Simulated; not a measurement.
# The cost of calculations on MgSnH3

MgSnH3 has 5 atoms, and is taken here with a charge of +1 and with spin multiplicity 1. A run at the CCSD(T)/def2-TZVPP level (124 basis functions) took 10 s, on 2 threads of an Intel Xeon Platinum 8488C (Sapphire Rapids). Every run below took under a minute.

Neighbour distances: Mg–Sn 2.94 Å, Sn–H 1.77 Å, H–H 0.75 Å. No bond of normal length joins MgSnH and H2, which come within 2.54 Å. Single points, run with an electronic-structure code. Settings: def2-TZVPP (124 functions); core potential. Hardware for each run: 2 threads of an Intel Xeon Platinum 8488C (Sapphire Rapids).

| Method | Energy (hartree) | Correlation energy (hartree) | HOMO–LUMO gap (eV) | Wall time | Notes |
| --- | --- | --- | --- | --- | --- |
| PBE-D4 | −415.76693 | – | – | 0.80 s |  |
| r²SCAN-D4 | −415.93852 | – | – | 1.4 s |  |
| B3LYP-D4 | −416.00475 | – | – | 1.1 s |  |
| PBE0-D4 | −415.79167 | – | 3.25 | 1.0 s |  |
| ωB97M-V | −415.81900 | – | – | 3.5 s |  |
| CCSD(T) | −414.98539 | −0.54468 | – | 10 s | 5 frozen orbitals |

On like hardware and at like settings, ωB97M-V took about 2.6 times as long as r²SCAN-D4, and CCSD(T) about 7.4 times.

The CCSD(T) run was launched with `dft run in.yaml --threads 2 --pin off --events-out ev --progress --plain --max-ram 4352MiB`.

Each time is the wall time of a single run on a shared host, where other jobs can slow it. The program was a development build of December 2026, and later builds may differ in speed. Unless noted, its times include a search for a lower state from other starts. Results belong to these settings; their convergence is not shown here.
